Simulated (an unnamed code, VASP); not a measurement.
# Sr: results and run times by method

The system is a crystal of composition Sr. A relaxation of cell and atoms at the B3LYP-D3(BJ) level (1 atom, 4×4×4 k mesh) took 8.2 min in VASP, with 1 MPI rank on an Intel Xeon Platinum 8375C (Ice Lake).

Starting cell: 1 atom, space group Im-3m, edges of 4.218 Å, angles of 109.5°, 57.75 Å³ per atom. Relaxations of cell and atoms, run with VASP 6.6.1. Settings: plane waves to 600 eV with PAW (Sr_sv); no spin polarisation.
- PBE (7×7×7 mesh): 53 s with 1 MPI rank on an Intel Xeon Platinum 8375C (Ice Lake); relaxed volume 53.56 Å³/atom, no gap
- r²SCAN (12×12×12 mesh): 4.9 min with 1 MPI rank on an Intel Xeon 6975P-C (Granite Rapids); relaxed volume 55.71 Å³/atom, no gap
- B3LYP-D3(BJ) (4×4×4 mesh; PRECFOCK = Fast): 8.2 min with 1 MPI rank on an Intel Xeon Platinum 8375C (Ice Lake); relaxed volume 49.56 Å³/atom, no gap

No ratio to PBE is drawn for r²SCAN or B3LYP-D3(BJ), since the runs differ in hardware or settings. The times of r²SCAN and B3LYP-D3(BJ) include a first step with PBE, which took 19 s and 6.2 s. A busy host probably lengthened the run of r²SCAN.

The cell is the same as at the start above. Single points with forces and stress, computed with the unnamed code. Settings: a 6×6×6 k mesh; no spin polarisation.
- PBE (plane waves to 420 eV with PAW): no gap, pressure −0.8 GPa
- r²SCAN (plane waves to 500 eV with PAW): no gap, pressure −0.4 GPa
- revPBE0-D3(BJ)-ATM (plane waves to 420 eV with PAW; also fields on a grid): no gap, pressure −1.0 GPa

No ratio to PBE is drawn for r²SCAN or revPBE0-D3(BJ)-ATM, since the runs differ in hardware and settings.

Each step of the B3LYP-D3(BJ) run was launched with `mpirun -np 1 vasp_std > vasp.out`.

Times are wall-clock times, each measured once on a host shared with other jobs, which makes it rough. The unnamed code was a development build of December 2026. The 4×4×4 mesh is coarse, and a denser one would cost more. Results belong to these settings; their convergence is not shown here.
